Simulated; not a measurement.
# The cost of calculations on ScFeGe

The system is a crystal of composition ScFeGe. A run at the r²SCAN level (9 atoms, 6×6×8 k mesh) took 80 s, on 2 threads of an Intel Xeon 6975P-C (Granite Rapids). Every run below took under five minutes.

Cell: 9 atoms, space group P-62m, edges of 6.585, 6.585 and 3.952 Å, angles of 90°, 90° and 120°, 16.49 Å³ per atom. Single points with forces, stress and populations, run with an electronic-structure code. Settings: spin-polarised.

| Method | Basis | k mesh | Gap (eV) | Pressure (GPa) | Largest force (eV/Å) | Net moment (μB) | Wall time | Hardware | Notes |
| --- | --- | --- | --- | --- | --- | --- | --- | --- | --- |
| PBE | PAW, 420 eV | 3×3×4 | none | −3.2 | 0.149 | 5.43 | 16 s | 1 thread, AMD EPYC 9R45 (Zen 5) |  |
| r²SCAN | PAW, 500 eV | 6×6×8 | none | −0.2 | 0.015 | 8.11 | 80 s | 2 threads, Intel Xeon 6975P-C (Granite Rapids) | also field gradients |

No ratio is drawn from the two times, since the runs differ in hardware and settings.

The r²SCAN run was launched with `dft run input.yaml --threads 2 --pin off --max-ram 5120MiB --backend cpu --events-out ev --progress --plain --runs-dir out`.

Times are wall-clock times, each measured once on a shared host, where other jobs can slow it. The program was a development build of December 2026, and later builds may differ in speed. With spin, its times can include a search for a lower state. Results belong to these settings; their convergence is not shown here.
